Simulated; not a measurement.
# Timings for CH4OSeSi: r²SCAN, CCSD(T) and more

CH4OSeSi (SMILES C[Si](O)=[Se]) has 8 atoms, and is taken here as neutral and with spin multiplicity 1. A run at the CCSD(T)/def2-SVP level (98 basis functions) took 7.5 s, on 2 threads of an Arm Neoverse V1. Every run below took under ten seconds.

Neighbour distances include: Si–Se 2.08 Å, Si–O 1.65 Å, Si–C 1.85 Å, O–H 0.97 Å. Single points, computed with an electronic-structure code. Each one ran with 2 threads of an Arm Neoverse V1.
- PBE0 (def2-TZVPD, 213 functions; also forces): 8.7 s; energy −2806.39913 hartree, HOMO–LUMO gap 5.40 eV, dipole 2.76 D
- MP2 (def2-TZVPP, 208 functions; 16 frozen orbitals): 4.8 s; energy −2804.78291 hartree, correlation energy −0.79356 hartree
- CCSD(T) (def2-SVP, 98 functions; 16 frozen orbitals): 7.5 s; energy −2804.13562 hartree, correlation energy −0.69519 hartree

No ratio to PBE0/def2-TZVPD is drawn for MP2/def2-TZVPP or CCSD(T)/def2-SVP, since the runs differ in settings.

Another geometry was used too. Neighbour distances include: Si–Se 2.10 Å, Si–O 1.61 Å, Si–C 1.89 Å, O–H 0.96 Å. Single point, run with an electronic-structure code. Settings: def2-SVP (98 functions); no search from other starts. r²SCAN-D4 took 1.9 s on 2 threads of an Arm Neoverse V1. Result: energy −2806.29194 hartree.

The CCSD(T)/def2-SVP run was launched with `dft run input.yaml --threads 2 --pin off --max-ram 4350MiB --events-out events.jsonl --progress --plain --runs-dir runs`.

Times are wall-clock times, each measured once on a host shared with other jobs, which makes it rough. The program was a development build of December 2026, and later builds may differ in speed. Unless noted, its times include a search for a lower state from other starts. The results hold for the settings shown, and need not be converged.
